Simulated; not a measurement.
# What HF and r²SCAN cost for CHFSiSn

CHFSiSn (SMILES F[CH]1[Si]#[Sn]1) has 5 atoms, and is taken here as neutral and with spin multiplicity 3, which need not be its ground state. A run at the r²SCAN-D4/def2-SVP level (77 basis functions) finished in 5.7 s, on 1 thread of an Arm Neoverse V1.

Neighbour distances include: Sn–Si 2.55 Å, Sn–C 2.44 Å, Si–C 1.88 Å, C–F 1.39 Å. Single points, computed with an electronic-structure code. Settings: unrestricted. Each one ran with 1 thread of an Arm Neoverse V1.

| Method | Basis | Energy (hartree) | Wall time | Notes |
| --- | --- | --- | --- | --- |
| r²SCAN-D4 | def2-SVP (77 functions) | −642.03405 | 5.7 s | no search from other starts; core potential |
| HF | STO-3G (47 functions) | −6384.77241 | 9.9 s |  |

No ratio is drawn from the two times, since the runs differ in settings.

The r²SCAN-D4/def2-SVP run was launched with `dft run input.yaml --threads 1 --pin off --max-ram 2610MiB --events-out events.jsonl --progress --plain --runs-dir runs`.

Each time is the wall time of a single run on a host shared with other jobs, which makes it rough. The times of the program are those of a development build of December 2026. Unless noted, its times include a search for a lower state from other starts. Results belong to these settings; their convergence is not shown here.
